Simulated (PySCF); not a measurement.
# C3H5AlCl2 at 4 levels of theory: results, times and hardware

C3H5AlCl2 (SMILES CC(Cl)=[CH][AlH][Cl]) has 11 atoms, and is taken here as neutral and with spin multiplicity 1. An NMR calculation at the B3LYP/pcSseg-1 level (148 basis functions) needed 14 s in PySCF, on 1 thread of an Arm Neoverse V1. Every run below took under a minute.

Neighbour distances include: Al–Cl 2.11 Å, C–Cl 1.75 Å, Al–C 1.93 Å, C–C 1.34 to 1.50 Å. NMR calculations, computed with PySCF 2.14.0 (with in-house routines). Settings: pcSseg-1 (148 functions); density fitting.
- OPBE: 19 s on 1 thread of an Arm Neoverse V1; mean C shielding 78.8 ppm, mean H shielding 27.63 ppm, HOMO–LUMO gap 4.00 eV
- PBE: 19 s on 1 thread of an Arm Neoverse V1; mean C shielding 68.2 ppm, mean H shielding 27.58 ppm, HOMO–LUMO gap 3.85 eV
- B3LYP: 14 s on 1 thread of an Arm Neoverse V1; mean C shielding 65.6 ppm, mean H shielding 27.85 ppm, HOMO–LUMO gap 5.34 eV
- PBE0: 20 s on 1 thread of an Arm Neoverse N1; mean C shielding 71.8 ppm, mean H shielding 27.69 ppm, HOMO–LUMO gap 5.76 eV

With matching settings and hardware, B3LYP took about 0.74 times as long as PBE. A ratio under one can come from fewer iterations or a quieter host. No ratio to PBE is drawn for PBE0, since the runs differ in hardware.

Times are wall-clock times, each measured once on a shared host, where other jobs can slow it. Results belong to these settings; their convergence is not shown here.
